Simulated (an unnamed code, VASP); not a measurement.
# What PBE and r²SCAN cost for Cu15

The system is a slab of composition Cu15. A relaxation of the atoms at the r²SCAN level (15 atoms, 11×15×1 k mesh) needed 3.9 min in the unnamed code, on 8 threads of an Intel Xeon Platinum 8259CL (Cascade Lake).

Starting cell: 15 atoms, edges of 3.615, 2.556 and 31.893 Å, angles of 90°. Relaxations of the atoms, computed with the unnamed code. Further output: fields on a grid. Settings: an 11×15×1 k mesh; no spin polarisation.

| Method | Basis | Gap (eV) | Wall time | Hardware |
| --- | --- | --- | --- | --- |
| LDA | PAW, 420 eV | none | 7.5 min | 8 threads, Arm Neoverse V1 |
| PBE | PAW, 420 eV | none | 95 s | 8 threads, Intel Xeon Platinum 8375C (Ice Lake) |
| r²SCAN | PAW, 500 eV | none | 3.9 min | 8 threads, Intel Xeon Platinum 8259CL (Cascade Lake) |

No ratio to PBE is drawn for r²SCAN, since the runs differ in hardware and settings.

Another structure of this composition: 15 atoms, edges of 2.556, 2.556 and 45.218 Å, angles of 90°, 90° and 120°. Single points with forces and stress, run with VASP 6.6.1. Settings: plane waves to 520 eV with PAW (Cu); an 18×18×1 k mesh; no spin polarisation.

| Method | Gap (eV) | Largest force (eV/Å) | Notes |
| --- | --- | --- | --- |
| PBE | none | 0.035 | also fields on a grid |
| r²SCAN | none | 0.259 |  |

No cost ratio is given, since the runs differ in hardware and settings.

The r²SCAN (unnamed code) run was launched with `dft run input.yaml --threads 8 --pin off --max-ram 20480MiB --backend cpu --events-out ev --progress --plain --runs-dir out`.

Each time is the wall time of a single run on a host shared with other jobs, which makes it rough. The times of the unnamed code are those of a development build of December 2026. The results hold for the settings shown, and need not be converged.
